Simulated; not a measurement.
How long does CCSD(T) take for Al2H2?

Al2H2 has 4 atoms, and is taken here with a charge of +1 and with spin multiplicity 2. A run at the CCSD(T)/def2-QZVPP level (200 basis functions) needed 11 s, on one NVIDIA H100 GPU and 2 threads of an AMD EPYC 7R13 (Zen 3). Every run below took under a minute.

Neighbour distances: Al–Al 2.55 Å, Al–H 1.59 Å. Single points, computed with an electronic-structure code.

Method          Basis                       Energy (hartree)  Correlation energy (hartree)  Wall time  Hardware                                            Notes
PBE             cc-pVDZ (46 functions)      −485.44284        –                             2.3 s      1 thread, AMD EPYC 7R13 (Zen 3)                     unrestricted
r²SCAN          cc-pVDZ (46 functions)      −485.66055        –                             2.5 s      1 thread, AMD EPYC 7R13 (Zen 3)                     unrestricted
HF              cc-pVDZ (46 functions)      −484.71195        –                             0.52 s     1 thread, AMD EPYC 7R13 (Zen 3)                     unrestricted
B3LYP           cc-pVDZ (46 functions)      −485.76891        –                             1.2 s      1 thread, AMD EPYC 7R13 (Zen 3)                     unrestricted
PBE0            cc-pVDZ (46 functions)      −485.49295        –                             1.8 s      1 thread, AMD EPYC 7R13 (Zen 3)                     unrestricted
ωB97M-V         cc-pVDZ (46 functions)      −485.68594        –                             6.5 s      1 thread, AMD EPYC 7R13 (Zen 3)                     unrestricted
PBE-QIDH        cc-pVDZ (46 functions)      −485.30555        –                             2.0 s      1 thread, AMD EPYC 7R13 (Zen 3)                     10 frozen orbitals; unrestricted
RPA@PBE         cc-pVDZ (46 functions)      −484.91403        −0.21988                      3.0 s      1 thread, AMD EPYC 7R13 (Zen 3)                     10 frozen orbitals; unrestricted
SC-NEVPT2(3,8)  cc-pVDZ (46 functions)      −484.80783        –                             3.0 s      1 thread, Arm Neoverse N1                           frozen core; restricted open-shell
CCSD(T)         cc-pVDZ (46 functions)      −484.83041        −0.11846                      2.2 s      1 thread, AMD EPYC 7R13 (Zen 3)                     10 frozen orbitals; unrestricted
CCSD(T)         def2-QZVPP (200 functions)  −484.87673        −0.14175                      11 s       1 × NVIDIA H100 + 2 threads, AMD EPYC 7R13 (Zen 3)  10 frozen orbitals; unrestricted
CCSDT(Q)        cc-pVDZ (46 functions)      −484.83134        −0.11939                      8.5 s      1 thread, AMD EPYC 7R13 (Zen 3)                     10 frozen orbitals; unrestricted
CCSDTQ          6-31G (30 functions)        −484.73109        −0.07612                      31 s       1 thread, Arm Neoverse N1                           10 frozen orbitals; unrestricted
full CI         6-31G (30 functions)        −484.73109        –                             21 s       1 thread, Arm Neoverse N1                           10 frozen orbitals; restricted open-shell

No ratio to PBE/cc-pVDZ is drawn for the higher levels, because of different hardware or settings or searches for a lower state. CCSDT(Q)/cc-pVDZ lies 0.93 millihartree below CCSD(T)/cc-pVDZ. A busy host probably lengthened the runs of PBE/cc-pVDZ, PBE-QIDH/cc-pVDZ and CCSD(T)/cc-pVDZ.

The CCSD(T)/def2-QZVPP run was launched with:
    dft run in.yaml --threads 2 --pin off --events-out ev --progress --plain --max-ram 24576MiB --backend cuda --devices 0, --max-vram 18GiB

Each time is the wall time of a single run on a host shared with other jobs, which makes it rough. Other jobs may have used the GPU too. The times of the program are those of a development build of December 2026. Unless noted, its times include a search for a lower state from other starts. The results hold for the settings shown, and need not be converged.
